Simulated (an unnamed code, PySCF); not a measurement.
# Timings for GaIF2: PBE, MP2 and more

GaIF2 has 4 atoms, and is taken here with a charge of +1 and with spin multiplicity 2. A run at the MP2/def2-TZVPP level (160 basis functions) needed 61 s in PySCF, on 1 thread of an Arm Neoverse V1.

Neighbour distances: Ga–I 2.43 Å, Ga–F 1.73 Å. Single points, run with PySCF 2.14.0. Settings: def2-TZVPP (160 functions); unrestricted; core potential. Each one ran with 1 thread of an Arm Neoverse V1.
- PBE-D4: 1.7 min; energy −2421.59634 hartree
- B3LYP-D4: 1.7 min; energy −2422.22426 hartree
- PBE0-D4: 1.7 min; energy −2421.65058 hartree
- ωB97M-V: 5.9 min; energy −2421.91447 hartree
- MP2 (15 frozen orbitals): 61 s; energy −2419.83216 hartree, correlation energy −1.17652 hartree

No ratio to PBE-D4 is drawn for the higher levels, since the runs differ in settings.

Neighbour distances: Ga–I 2.43 Å, Ga–F 1.73 Å. Single point, run with the unnamed code. Settings: def2-SVP (86 functions); unrestricted; core potential. B2GP-PLYP (15 frozen orbitals) result: energy −2420.52255 hartree.

The MP2/def2-TZVPP run was launched with `OMP_NUM_THREADS=1 python job.py`.

Each time is the wall time of a single run on a host shared with other jobs, which makes it rough. The unnamed code was a development build of December 2026. Results belong to these settings; their convergence is not shown here.
